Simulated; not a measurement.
# The cost of calculations on C2H8SSi

C2H8SSi (SMILES CSC[SiH3]) has 12 atoms, and is taken here as neutral and with spin multiplicity 1. A run at the CCSD(T)/def2-TZVPP level (258 basis functions) needed 1.9 min, on 4 threads of an Arm Neoverse V2. Every run below took under five minutes.

Neighbour distances: C–S 1.80 Å, Si–C 1.88 Å, Si–H 1.48 to 1.49 Å, C–H 1.09 to 1.10 Å. Single points, computed with an electronic-structure code. Each one ran with 4 threads of an Arm Neoverse V2.

| Method | Basis | Energy (hartree) | Correlation energy (hartree) | HOMO–LUMO gap (eV) | Dipole (D) | Wall time | Notes |
| --- | --- | --- | --- | --- | --- | --- | --- |
| LDA | def2-TZVPP (258 functions) | −765.43182 | – | 4.60 | – | 1.2 s |  |
| BLYP-D4 | def2-TZVPP (258 functions) | −768.71163 | – | 4.71 | – | 2.1 s |  |
| B97M-V | def2-TZVPP (258 functions) | −768.58094 | – | 5.25 | – | 9.0 s |  |
| r²SCAN-D4 | def2-TZVPP (258 functions) | −768.64986 | – | 5.33 | 1.92 | 4.7 s | also forces |
| HSE06-D4 | def2-TZVPP (258 functions) | −768.37916 | – | 6.05 | – | 3.3 s |  |
| PBE0-D4 | def2-TZVPP (258 functions) | −768.39927 | – | 6.83 | – | 3.1 s |  |
| r²SCAN0-D4 | def2-TZVPP (258 functions) | −768.63760 | – | 7.22 | – | 5.0 s |  |
| B2PLYP | def2-TZVPP (258 functions) | −768.42460 | – | – | – | 5.5 s | 12 frozen orbitals |
| MP2 | def2-QZVPP (494 functions) | −767.63810 | −0.70950 | – | – | 23 s | 12 frozen orbitals |
| RPA@PBE | def2-TZVPP (258 functions) | −768.02609 | −1.17217 | – | – | 4.9 s | 12 frozen orbitals |
| CCSD(T) | def2-TZVPP (258 functions) | −767.65569 | −0.75157 | – | – | 1.9 min | 12 frozen orbitals |

On like hardware and at like settings, B2PLYP/def2-TZVPP took about 4.4 times as long as LDA/def2-TZVPP, RPA@PBE/def2-TZVPP about 3.9 times and CCSD(T)/def2-TZVPP about 93 times. No ratio to LDA/def2-TZVPP is drawn for r²SCAN-D4/def2-TZVPP or MP2/def2-QZVPP, since the runs differ in settings.

The CCSD(T)/def2-TZVPP run was launched with `dft run in.yaml --threads 4 --pin off --events-out ev --progress --plain --max-ram 10444MiB`.

Each time is the wall time of a single run on a host shared with other jobs, which makes it rough. The program was a development build of December 2026, and later builds may differ in speed. Unless noted, its times include a search for a lower state from other starts. Results belong to these settings; their convergence is not shown here.
